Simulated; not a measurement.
# Sn4Se3: results and run times by method

Sn4Se3 has 7 atoms, and is taken here as neutral and with spin multiplicity 1. A run at the RPA@PBE/def2-SVP level (200 basis functions) took 14 s, on 4 threads of an Arm Neoverse V2, building on an earlier run. Every run below took under a minute.

Neighbour distances: Sn–Sn 3.27 Å, Sn–Se 2.75 to 2.79 Å. Single points, computed with an electronic-structure code. Settings: no search from other starts; core potential; started from an earlier run. Hardware for each run: 4 threads of an Arm Neoverse V2.
- PBE-D4 (def2-SVP, 200 functions): 4.3 s; energy −8060.29245 hartree, HOMO–LUMO gap 2.25 eV
- r²SCAN-D4 (def2-TZVP, 344 functions): 24 s; energy −8062.53773 hartree, HOMO–LUMO gap 2.50 eV
- PBE0-D4 (def2-SVP, 200 functions): 11 s; energy −8060.53311 hartree, HOMO–LUMO gap 3.55 eV
- MP2 (def2-SVP, 200 functions; 43 frozen orbitals): 11 s; energy −8053.43379 hartree, correlation energy −1.09918 hartree
- RPA@PBE (def2-SVP, 200 functions; 43 frozen orbitals): 14 s; energy −8053.85342 hartree, correlation energy −1.62343 hartree

No ratio to PBE-D4/def2-SVP is drawn for the higher levels, because of different settings or a start from an earlier run.

The RPA@PBE/def2-SVP run was launched with `dft run in.yaml --threads 4 --pin off --events-out ev --progress --plain --max-ram 4787MiB`.

Each time is the wall time of a single run on a host shared with other jobs, which makes it rough. The times of the program are those of a development build of December 2026. Results belong to these settings; their convergence is not shown here.
